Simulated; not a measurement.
# C2H2FZn: results and run times by method

C2H2FZn has 6 atoms, and is taken here as neutral and with spin multiplicity 2. A run at the CCSD(T)/def2-SVP level (83 basis functions) needed 25 s, on 1 thread of an Intel Xeon 6975P-C (Granite Rapids).

Neighbour distances: Zn–C 1.99 Å, C–F 1.34 Å, C–C 1.33 Å, C–H 1.10 Å. Single points, run with an electronic-structure code. Settings: unrestricted. Each run used 1 thread of an Intel Xeon 6975P-C (Granite Rapids).
- PBE0 (def2-TZVPD, 183 functions; also forces): 9.3 s; energy −1956.21346 hartree, dipole 1.20 D
- MP2 (def2-TZVPP, 185 functions; 8 frozen orbitals): 15 s; energy −1955.52641 hartree, correlation energy −1.37409 hartree
- CCSD(T) (def2-SVP, 83 functions; 8 frozen orbitals): 25 s; energy −1954.50493 hartree, correlation energy −0.81341 hartree

No ratio to PBE0/def2-TZVPD is drawn for MP2/def2-TZVPP or CCSD(T)/def2-SVP, since the runs differ in settings.

Another geometry was used too. Neighbour distances: Zn–C 2.15 Å, C–F 1.37 Å, C–C 1.31 Å, C–H 1.08 Å. Single point, run with an electronic-structure code. Settings: def2-SVP (83 functions); unrestricted; no search from other starts. r²SCAN-D4 took 2.0 s on 1 thread of an Intel Xeon 6975P-C (Granite Rapids). Result: energy −1956.06794 hartree.

The CCSD(T)/def2-SVP run was launched with `dft run input.yaml --threads 1 --pin off --max-ram 2610MiB --events-out events.jsonl --progress --plain --runs-dir runs`.

Times are wall-clock times, each measured once on a host shared with other jobs, which makes it rough. The program was a development build of December 2026, and later builds may differ in speed. Unless noted, its times include a search for a lower state from other starts. Results belong to these settings; their convergence is not shown here.
